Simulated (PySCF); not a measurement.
What CAM-B3LYP and PBE0 cost for C5H10GeSi

C5H10GeSi (SMILES C#C[SiH](C=C)[CH2][GeH3]) has 17 atoms, and is taken here as neutral and with spin multiplicity 1. An NMR calculation at the PBE0/pcSseg-1 level (200 basis functions) finished in 39 s in PySCF, on 1 thread of an Arm Neoverse V1. Every run below took under five minutes.

Neighbour distances include: Ge–C 1.96 Å, Si–C 1.84 to 1.87 Å, C–C 1.22 to 1.34 Å, Ge–H 1.54 Å. NMR calculations, computed with PySCF 2.14.0 (with in-house routines). Settings: pcSseg-1 (200 functions); density fitting. Hardware for each run: 1 thread of an Arm Neoverse V1.

Method     Mean C shielding (ppm)  Mean H shielding (ppm)  HOMO–LUMO gap (eV)  Wall time  Notes
CAM-B3LYP  87.6                    27.60                   9.88                69 s
PBE0       90.3                    27.32                   7.41                39 s       continuum solvent, dimethylsulfoxide

No cost ratio is given, since the runs differ in settings.

Times are wall-clock times, each measured once on a shared host, where other jobs can slow it. The results hold for the settings shown, and need not be converged.
